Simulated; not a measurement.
MgAl5 at 2 levels of theory: results, times and hardware

The system is a crystal of composition MgAl5. A relaxation of cell and atoms at the r²SCAN level (6 atoms, 8×8×8 k mesh) needed 97 s, on 1 thread of an AMD EPYC 7R43 (Zen 3). Every run below took under five minutes.

Starting cell: 6 atoms, space group C2/m, edges of 4.993 Å, angles of 80.4°, 70.5° and 60°, 16.94 Å³ per atom. Relaxation of cell and atoms, run with an electronic-structure code. Settings: plane waves to 500 eV with PAW; an 8×8×8 k mesh; no spin polarisation. r²SCAN took 97 s on 1 thread of an AMD EPYC 7R43 (Zen 3). Result: relaxed volume 16.87 Å³/atom, no gap.

Starting cell: 6 atoms, space group C2/m, edges of 5.015 Å, angles of 80.4°, 70.5° and 60°, 17.17 Å³ per atom. Relaxation of cell and atoms, computed with an electronic-structure code. Settings: plane waves to 420 eV with PAW; an 8×8×8 k mesh; no spin polarisation. PBEsol took 70 s on 1 thread of an Intel Xeon Platinum 8259CL (Cascade Lake). Result: relaxed volume 17.08 Å³/atom, no gap.

The r²SCAN run was launched with:
    dft run input.yaml --threads 1 --pin off --max-ram 2560MiB --backend cpu --events-out ev --progress --plain --runs-dir out

Each time is the wall time of a single run on a shared host, where other jobs can slow it. The times of the program are those of a development build of December 2026. Results belong to these settings; their convergence is not shown here.
